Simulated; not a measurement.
C2H7Sn at 3 levels of theory: results, times and hardware

C2H7Sn (SMILES [CH2-][SnH2][CH3]) has 10 atoms, and is taken here with a charge of −1 and with spin multiplicity 1. A run at the CCSD(T)/def2-SVPD level (128 basis functions) took 22 s, on 2 threads of an Arm Neoverse V1.

Neighbour distances: Sn–C 2.08 to 2.20 Å, Sn–H 1.76 to 1.80 Å, C–H 1.10 to 1.11 Å. Single points, computed with an electronic-structure code. Settings: core potential. Each one ran with 2 threads of an Arm Neoverse V1.

Method   Basis                        Energy (hartree)  Correlation energy (hartree)  Wall time  Notes
MP2      def2-TZVPPD (249 functions)  −293.83061        −0.72686                      6.0 s      6 frozen orbitals
CCSD(T)  def2-SVPD (128 functions)    −293.53059        −0.52576                      22 s       6 frozen orbitals

No ratio is drawn from the two times, since the runs differ in settings.

Another geometry was used too. Neighbour distances: Sn–C 2.10 to 2.22 Å, Sn–H 1.79 to 1.90 Å, C–H 1.08 to 1.11 Å. Single point, run with an electronic-structure code. Settings: def2-SVPD (128 functions); no search from other starts; core potential. r²SCAN-D4 took 2.9 s on 2 threads of an Arm Neoverse V1. Result: energy −294.62392 hartree.

The CCSD(T)/def2-SVPD run was launched with:
    dft run input.yaml --threads 2 --pin off --max-ram 4350MiB --events-out events.jsonl --progress --plain --runs-dir runs

Times are wall-clock times, each measured once on a host shared with other jobs, which makes it rough. The program was a development build of December 2026, and later builds may differ in speed. Unless noted, its times include a search for a lower state from other starts. Results belong to these settings; their convergence is not shown here.
